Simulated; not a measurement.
# C3H4AlGa: results and run times by method

C3H4AlGa has 9 atoms, and is taken here as neutral and with spin multiplicity 1. A run at the r²SCAN-D4/def2-SVP level (112 basis functions) needed 7.5 s, on 2 threads of an Intel Xeon at 2.5 GHz (Skylake/Cascade Lake).

Neighbour distances include: Ga–C 2.18 Å, Al–C 1.97 to 2.27 Å, C–C 1.36 to 1.50 Å, Al–H 1.56 Å. Single points, computed with an electronic-structure code. Each run used 2 threads of an Intel Xeon at 2.5 GHz (Skylake/Cascade Lake).
- r²SCAN-D4 (def2-SVP, 112 functions; no search from other starts): 7.5 s; energy −2283.41319 hartree
- HF (STO-3G, 46 functions): 15 s; energy −2254.27554 hartree

No ratio is drawn from the two times, since the runs differ in settings. A busy host probably lengthened the run of HF/STO-3G.

The r²SCAN-D4/def2-SVP run was launched with `dft run input.yaml --threads 2 --pin off --max-ram 4350MiB --events-out events.jsonl --progress --plain --runs-dir runs`.

Each time is the wall time of a single run on a shared host, where other jobs can slow it. The program was a development build of December 2026, and later builds may differ in speed. Unless noted, its times include a search for a lower state from other starts. Results belong to these settings; their convergence is not shown here.
